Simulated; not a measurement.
# The cost of calculations on AlClF2

AlClF2 has 4 atoms, and is taken here with a charge of +1 and with spin multiplicity 2. A run at the CCSD(T)/def2-TZVPP level (146 basis functions) finished in 23 s, on 4 threads of an Arm Neoverse V1.

Neighbour distances: Al–Cl 2.06 Å, Al–F 1.63 Å. Single points, computed with an electronic-structure code. Settings: unrestricted. Each run used 4 threads of an Arm Neoverse V1.

| Method | Basis | Energy (hartree) | Correlation energy (hartree) | Wall time | Notes |
| --- | --- | --- | --- | --- | --- |
| PBE-D4 | def2-TZVPP (146 functions) | −901.69354 | – | 9.0 s |  |
| r²SCAN-D4 | def2-TZVPP (146 functions) | −902.06325 | – | 25 s |  |
| B3LYP-D4 | def2-TZVPP (146 functions) | −902.23150 | – | 11 s |  |
| PBE0-D4 | def2-TZVPP (146 functions) | −901.73375 | – | 11 s |  |
| ωB97M-V | def2-TZVPP (146 functions) | −902.10609 | – | 18 s |  |
| B2PLYP | def2-TZVPP (146 functions) | −901.84609 | – | 6.5 s | 12 frozen orbitals |
| MP2 | def2-QZVPP (254 functions) | −901.03085 | −0.78825 | 22 s | 12 frozen orbitals |
| CCSD(T) | def2-TZVPP (146 functions) | −900.97332 | −0.76202 | 23 s | 12 frozen orbitals |

No ratio to PBE-D4/def2-TZVPP is drawn for the higher levels, because of different settings or searches for a lower state.

The CCSD(T)/def2-TZVPP run was launched with `dft run in.yaml --threads 4 --pin off --events-out ev --progress --plain --max-ram 10444MiB`.

Each time is the wall time of a single run on a host shared with other jobs, which makes it rough. The program was a development build of December 2026, and later builds may differ in speed. Unless noted, its times include a search for a lower state from other starts. Results belong to these settings; their convergence is not shown here.
